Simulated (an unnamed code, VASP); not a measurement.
What PBE and r²SCAN cost for UAg2Tl2Se4

The system is a crystal of composition UAg2Tl2Se4. A run at the r²SCAN level (9 atoms, 5×5×5 k mesh) finished in 43 min in VASP, with 4 MPI ranks on an Intel Xeon Platinum 8375C (Ice Lake).

Cell: 9 atoms, space group C2/m, edges of 4.254, 7.590 and 8.015 Å, angles of 104.8°, 74.6° and 106.3°, 26.10 Å³ per atom. Single point with forces, stress and fields on a grid, run with VASP 6.6.1. Settings: plane waves to 800 eV with PAW (Ag, Se, Tl_d, U); a 5×5×5 k mesh; no spin polarisation. r²SCAN took 43 min with 4 MPI ranks on an Intel Xeon Platinum 8375C (Ice Lake). Result: no gap, pressure −0.1 GPa, largest force 0.391 eV/Å.

The time of r²SCAN includes a first step with PBE, which took 9.1 min.

Another cell: 9 atoms, space group C2/m, edges of 4.290, 7.654 and 8.083 Å, angles of 104.8°, 74.6° and 106.3°, 26.77 Å³ per atom. Single point with forces, stress, bands on a path, DOS, Bader charges, populations and fields on a grid, run with the unnamed code. Settings: plane waves to 420 eV with PAW; a 5×5×5 k mesh; no spin polarisation; started from an earlier run. PBE result: no gap, pressure −0.7 GPa, largest force 0.476 eV/Å.

Each step of the r²SCAN run was launched with:
    mpirun -np 4 vasp_std > vasp.out

Times are wall-clock times, each measured once on a shared host, where other jobs can slow it. The unnamed code was a development build of December 2026. The results hold for the settings shown, and need not be converged.
